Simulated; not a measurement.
# Al47BO72: results and run times by method

The system is a supercell of composition Al47BO72 with a charge of +1 per cell. A run at the HSE06 level (120 atoms, 1×1×1 k mesh) finished in 1.8 min, on one NVIDIA H100 GPU and 4 threads of an AMD EPYC 7R13 (Zen 3). Every run below took under five minutes.

Cell: 120 atoms, edges of 9.548, 9.548 and 13.014 Å, angles of 90°, 90° and 120°, 8.56 Å³ per atom. Single points with forces, populations and analysis of states, computed with an electronic-structure code. Settings: spin-polarised.

| Method | Basis | k mesh | Gap (eV) | Largest force (eV/Å) | Net moment (μB) | Wall time | Hardware | Notes |
| --- | --- | --- | --- | --- | --- | --- | --- | --- |
| PBE | PAW, 420 eV | 1×1×1 shifted | 0.01 | 0.072 | 1.00 | 11 s | 1 × NVIDIA H100 + 4 threads, AMD EPYC 7R13 (Zen 3) | symmetry off |
| PBEsol | PAW, 420 eV | 1×1×1 | none | 0.081 | 1.00 | 12 s | 1 × NVIDIA H100 + 4 threads, AMD EPYC 7R13 (Zen 3) |  |
| r²SCAN | PAW, 500 eV | 1×1×1 shifted | 0.02 | 0.130 | 1.00 | 7.5 s | 1 × NVIDIA GB200 + 8 threads, Arm Neoverse V2 | symmetry off |
| HSE06 | PAW, 420 eV | 1×1×1 | 0.51 | 0.730 | 1.00 | 1.8 min | 1 × NVIDIA H100 + 4 threads, AMD EPYC 7R13 (Zen 3) |  |

No ratio to PBE is drawn for r²SCAN or HSE06, since the runs differ in hardware or settings. HSE06 gives a gap of 0.51 eV where PBEsol gives none.

The HSE06 run was launched with `dft run in.yaml --threads 4 --pin off --max-ram 61750MiB --runs-dir r --events-out ev --progress --plain --backend cuda --devices 0, --max-vram 37GiB`.

Each time is the wall time of a single run on a shared host, where other jobs can slow it. Other jobs may have used the GPU too. The program was a development build of December 2026, and later builds may differ in speed. With spin, its times can include a search for a lower state. Gaps lie between the cell's highest filled and lowest empty level on the k mesh. The 1×1×1 mesh is coarse, and a denser one would cost more. Results belong to these settings; their convergence is not shown here.
